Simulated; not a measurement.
# ScSi53O108: results and run times by method

The system is a supercell of composition ScSi53O108 with a charge of −1 per cell. A run at the HSE06 level (162 atoms, 1×1×1 shifted k mesh) needed 80 s, on one NVIDIA GB200 GPU and 8 threads of an Arm Neoverse V2. Every run below took under five minutes.

Cell: 162 atoms, edges of 14.852, 14.852 and 10.886 Å, angles of 90°, 90° and 120°, 12.84 Å³ per atom. Single point with forces, populations and analysis of states, computed with an electronic-structure code. Settings: plane waves to 420 eV with PAW; a 1×1×1 shifted k mesh; no spin polarisation; symmetry off. HSE06 took 80 s on one NVIDIA GB200 GPU and 8 threads of an Arm Neoverse V2. Result: gap 7.35 eV, largest force 0.536 eV/Å.

The forces show that the atoms are well away from equilibrium.

Starting cell: 162 atoms, edges of 14.852, 14.852 and 10.886 Å, angles of 90°, 90° and 120°, 12.84 Å³ per atom. Its atoms' positions may differ from those above. Relaxation of the atoms, computed with an electronic-structure code. Further output: populations. Settings: plane waves to 420 eV with PAW; a 1×1×1 shifted k mesh; no spin polarisation; symmetry off. PBEsol took 14 s on one NVIDIA GB200 GPU and 8 threads of an Arm Neoverse V2. Result: gap 5.48 eV.

The HSE06 run was launched with `dft run in.yaml --threads 8 --pin off --max-ram 118750MiB --runs-dir r --events-out ev --progress --plain --backend cuda --devices 0, --max-vram 170GiB`.

Each time is the wall time of a single run on a shared host, where other jobs can slow it. Other jobs may have used the GPU too. The program was a development build of December 2026, and later builds may differ in speed. Gaps lie between the cell's highest filled and lowest empty level on the k mesh. The results hold for the settings shown, and need not be converged.
